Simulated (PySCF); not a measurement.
# How long does PBE0 take for C4H3NO2?

C4H3NO2 (SMILES O=C1C=C[C]([O-])N1) has 10 atoms, and is taken here with a charge of −1 and with spin multiplicity 2. A run at the PBE0-D3(BJ)/ma-def2-TZVP level (263 basis functions) needed 37 s in PySCF, on 1 thread of an Arm Neoverse N1. Every run below took under five minutes.

Neighbour distances include: C–O 1.24 Å, C–N 1.40 Å, C–C 1.40 to 1.44 Å, N–H 1.01 Å. Single points, computed with PySCF 2.14.0 (with in-house routines). Settings: ma-def2-TZVP (263 functions); unrestricted; density fitting. Hardware for each run: 1 thread of an Arm Neoverse N1.

| Method | Energy (hartree) | Wall time |
| --- | --- | --- |
| BLYP-D3(BJ) | −359.56132 | 60 s |
| PBE0-D3(BJ) | −359.23423 | 37 s |

On like hardware and at like settings, PBE0-D3(BJ) took about 0.62 times as long as BLYP-D3(BJ). A ratio under one can come from fewer iterations or a quieter host. The highest filled level lies above zero in at least one run, where the extra charge is then held only by the finite basis.

Times are wall-clock times, each measured once on a shared host, where other jobs can slow it. Results belong to these settings; their convergence is not shown here.
